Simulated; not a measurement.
# The cost of calculations on BeSi12O24

The system is a supercell of composition BeSi12O24. A run at the HSE06 level (37 atoms, 1×1×1 shifted k mesh) took 13 s, on one NVIDIA H100 GPU and 4 threads of an AMD EPYC 7R13 (Zen 3). Every run below took under a minute.

Cell: 37 atoms, edges of 9.902, 9.902 and 5.443 Å, angles of 90°, 90° and 120°, 12.49 Å³ per atom. Single points with forces, populations and analysis of states, run with an electronic-structure code. Settings: a 1×1×1 shifted k mesh; no spin polarisation; symmetry off.
- r²SCAN (plane waves to 500 eV with PAW): 14 s on 4 threads of an AMD EPYC 7R13 (Zen 3); gap 5.00 eV, largest force 0.311 eV/Å
- HSE06 (plane waves to 420 eV with PAW): 13 s on one NVIDIA H100 GPU and 4 threads of an AMD EPYC 7R13 (Zen 3); gap 5.94 eV, largest force 0.390 eV/Å

No cost ratio is given, since the runs differ in hardware and settings.

The HSE06 run was launched with `dft run in.yaml --threads 4 --pin off --max-ram 42750MiB --runs-dir r --events-out ev --progress --plain --backend cuda --devices 0, --max-vram 37GiB`.

Times are wall-clock times, each measured once on a shared host, where other jobs can slow it. Other jobs may have used the GPU too. The times of the program are those of a development build of December 2026. Gaps lie between the cell's highest filled and lowest empty level on the k mesh. The 1×1×1 mesh is coarse, and a denser one would cost more. Results belong to these settings; their convergence is not shown here.
